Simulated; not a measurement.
What BLYP and CCSD(T) cost for C2H10BClOSi

C2H10BClOSi (SMILES C[B-](C)(Cl)[OH+][SiH3]) has 16 atoms, and is taken here as neutral and with spin multiplicity 1. A run at the CCSD(T)/def2-SVP level (142 basis functions) needed 20 s, on 4 threads of an Arm Neoverse V2.

Neighbour distances include: B–Cl 1.87 Å, Si–O 1.71 Å, B–O 1.70 Å, B–C 1.59 Å. Single points, run with an electronic-structure code. Each run used 4 threads of an Arm Neoverse V2.

Method     Basis                       Energy (hartree)  Correlation energy (hartree)  HOMO–LUMO gap (eV)  Dipole (D)  Wall time  Notes
BLYP-D4    def2-TZVPP (348 functions)  −932.11693        –                             4.54                –           5.5 s
revPBE-D4  def2-TZVPP (348 functions)  −932.01356        –                             4.61                –           3.7 s
B97M-V     def2-TZVPP (348 functions)  −931.98717        –                             5.15                –           19 s
r²SCAN-D4  def2-TZVPP (348 functions)  −932.02749        –                             5.29                4.08        12 s       also forces
HSE06-D4   def2-TZVPP (348 functions)  −931.67687        –                             6.01                –           8.0 s
PBE0-D4    def2-TZVPP (348 functions)  −931.70319        –                             6.78                –           7.5 s
ωB97X-V    def2-TZVPP (348 functions)  −932.02340        –                             11.22               –           15 s
B2PLYP     def2-TZVPP (348 functions)  −931.77855        –                             –                   –           12 s       14 frozen orbitals
MP2        def2-TZVPP (348 functions)  −930.76836        −1.04126                      –                   –           8.5 s      14 frozen orbitals
RPA@PBE    def2-TZVPP (348 functions)  −931.42000        −1.76315                      –                   –           12 s       14 frozen orbitals
CCSD(T)    def2-SVP (142 functions)    −930.17573        −0.91706                      –                   –           20 s       14 frozen orbitals

At the same numerical settings on the same kind of machine, B2PLYP/def2-TZVPP took about 2.2 times as long as BLYP-D4/def2-TZVPP, MP2/def2-TZVPP about 1.5 times and RPA@PBE/def2-TZVPP about 2.1 times. No ratio to BLYP-D4/def2-TZVPP is drawn for r²SCAN-D4/def2-TZVPP or CCSD(T)/def2-SVP, since the runs differ in settings.

The CCSD(T)/def2-SVP run was launched with:
    dft run in.yaml --threads 4 --pin off --events-out ev --progress --plain --max-ram 11315MiB

Times are wall-clock times, each measured once on a host shared with other jobs, which makes it rough. The times of the program are those of a development build of December 2026. Unless noted, its times include a search for a lower state from other starts. The results hold for the settings shown, and need not be converged.
